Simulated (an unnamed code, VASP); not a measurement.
# In8Al2Sb2As8: results and run times by method

The system is an interface cell of composition In8Al2Sb2As8. A run at the HSE06 level (20 atoms, 4×4×1 k mesh) took 50 s in the unnamed code, on one NVIDIA GB300 GPU and 8 threads of an Arm Neoverse V2.

Cell: 20 atoms, edges of 4.354, 4.354 and 30.150 Å, angles of 90°. Single point with forces, populations and analysis of states, run with the unnamed code. Settings: plane waves to 420 eV with PAW; a 4×4×1 k mesh; no spin polarisation. HSE06 took 50 s on one NVIDIA GB300 GPU and 8 threads of an Arm Neoverse V2. Result: gap 0.53 eV, largest force 0.072 eV/Å.

Another structure of this composition: 20 atoms, edges of 4.354, 4.354 and 30.297 Å, angles of 90°. Single point with forces and stress, run with VASP 6.6.1. Settings: plane waves to 400 eV with PAW (Al, As, In_d, Sb); a 6×6×1 k mesh; no spin polarisation; PBEsol with 1 MPI rank on an AMD EPYC (Zen 5). Result: gap 0.06 eV, largest force 1.129 eV/Å.

The forces show that the atoms are well away from equilibrium.

The HSE06 run was launched with `dft run in.yaml --threads 8 --pin off --max-ram 76000MiB --runs-dir r --events-out ev --progress --plain --backend cuda --devices 0,`.

Each time is the wall time of a single run on a host shared with other jobs, which makes it rough. Other jobs may have used the GPU too. The times of the unnamed code are those of a development build of December 2026. Gaps lie between the cell's highest filled and lowest empty level on the k mesh. Results belong to these settings; their convergence is not shown here.
